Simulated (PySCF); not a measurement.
# C6H6OS: results and run times by method

C6H6OS (SMILES CC(=O)c1ccsc1) has 14 atoms, and is taken here as neutral and with spin multiplicity 1. An NMR calculation at the PBE0/pcSseg-2 level (379 basis functions) finished in 48 s in PySCF, on 1 thread of an AMD EPYC 9R45 (Zen 5). Every run below took under five minutes.

Neighbour distances: C–S 1.69 to 1.71 Å, C–O 1.21 Å, C–C 1.36 to 1.50 Å, C–H 1.08 to 1.09 Å. NMR calculations, computed with PySCF 2.14.0 (with in-house routines). Settings: pcSseg-2 (379 functions); density fitting. Each one ran with 1 thread of an AMD EPYC 9R45 (Zen 5).

| Method | Mean C shielding (ppm) | Mean H shielding (ppm) | HOMO–LUMO gap (eV) | Wall time | Notes |
| --- | --- | --- | --- | --- | --- |
| KT3 | 61.0 | 26.53 | 3.52 | 72 s |  |
| B97-2 | 54.6 | 26.44 | 5.46 | 44 s |  |
| PBE0 | 52.7 | 26.30 | 5.76 | 48 s | also field gradients |
| ωB97X-D | 51.0 | 26.40 | 9.29 | 61 s |  |

At the same numerical settings on the same kind of machine, ωB97X-D took about 0.85 times as long as KT3. A ratio under one can come from fewer iterations or a quieter host. No ratio to KT3 is drawn for PBE0, since the runs differ in settings.

Each time is the wall time of a single run on a shared host, where other jobs can slow it. Results belong to these settings; their convergence is not shown here.
